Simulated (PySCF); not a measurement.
# C5H5NO2S2 at 2 levels of theory: results, times and hardware

C5H5NO2S2 (SMILES COC(=O)c1sncc1S) has 15 atoms, and is taken here as neutral and with spin multiplicity 1. An NMR calculation at the PBE0/6-31G* level (158 basis functions) took 38 s in PySCF, on 1 thread of an Intel Xeon at 2.5 GHz.

Neighbour distances include: N–S 1.62 Å, C–S 1.73 to 1.74 Å, C–O 1.22 to 1.42 Å, C–N 1.30 Å. NMR calculation, computed with PySCF 2.14.0 (with in-house routines). Settings: 6-31G* (158 functions); density fitting. PBE0 took 38 s on 1 thread of an Intel Xeon at 2.5 GHz. Result: mean C shielding 70.5 ppm, mean H shielding 26.90 ppm, HOMO–LUMO gap 4.70 eV.

Another geometry was used too. Neighbour distances include: N–S 1.66 Å, C–S 1.73 Å, C–O 1.21 to 1.43 Å, C–N 1.30 Å. Single point, computed with PySCF 2.14.0 (with in-house routines). Settings: pcseg-1 (173 functions); density fitting. BHandHLYP took 21 s on 1 thread of an Intel Xeon at 2.5 GHz. Result: energy −1194.75338 hartree, HOMO–LUMO gap 6.46 eV, dipole 2.30 D.

Each time is the wall time of a single run on a host shared with other jobs, which makes it rough. Results belong to these settings; their convergence is not shown here.
